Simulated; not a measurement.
# Al3Te3 at 8 levels of theory: results, times and hardware

Al3Te3 has 6 atoms, and is taken here with a charge of +1 and with spin multiplicity 1. A run at the CCSD(T)/def2-SVP level (132 basis functions) needed 30 s, on 4 threads of an Arm Neoverse V1, building on an earlier run.

Neighbour distances: Te–Te 2.82 Å, Al–Te 2.48 to 3.02 Å, Al–Al 2.75 to 2.82 Å. Single points, computed with an electronic-structure code. Settings: no search from other starts. Each one ran with 4 threads of an Arm Neoverse V1.

| Method | Basis | Energy (hartree) | Correlation energy (hartree) | HOMO–LUMO gap (eV) | Wall time | Notes |
| --- | --- | --- | --- | --- | --- | --- |
| BLYP-D4 | def2-TZVP (261 functions) | −1531.20737 | – | 1.23 | 5.5 s | core potential; started from an earlier run |
| revPBE-D4 | def2-TZVP (261 functions) | −1531.33395 | – | 1.24 | 4.8 s | core potential; started from an earlier run |
| r²SCAN-D4 | def2-TZVP (261 functions) | −1531.55382 | – | 1.39 | 11 s | core potential; started from an earlier run |
| HF | STO-3G (108 functions) | −20358.50726 | – | 8.12 | 1.8 s |  |
| B3LYP-D4 | def2-TZVP (261 functions) | −1531.65248 | – | 2.26 | 9.5 s | core potential; started from an earlier run |
| PBE0-D4 | def2-TZVP (261 functions) | −1531.03288 | – | 2.51 | 11 s | core potential; started from an earlier run |
| MP2 | def2-TZVP (261 functions) | −1528.27995 | −1.58317 | – | 10 s | 27 frozen orbitals; core potential; started from an earlier run |
| CCSD(T) | def2-SVP (132 functions) | −1526.97962 | −0.57412 | – | 30 s | 27 frozen orbitals; core potential; started from an earlier run |

No ratio to BLYP-D4/def2-TZVP is drawn for the higher levels, because of different settings or a start from an earlier run.

The CCSD(T)/def2-SVP run was launched with `dft run in.yaml --threads 4 --pin off --events-out ev --progress --plain --max-ram 4787MiB`.

Times are wall-clock times, each measured once on a host shared with other jobs, which makes it rough. The program was a development build of December 2026, and later builds may differ in speed. Results belong to these settings; their convergence is not shown here.
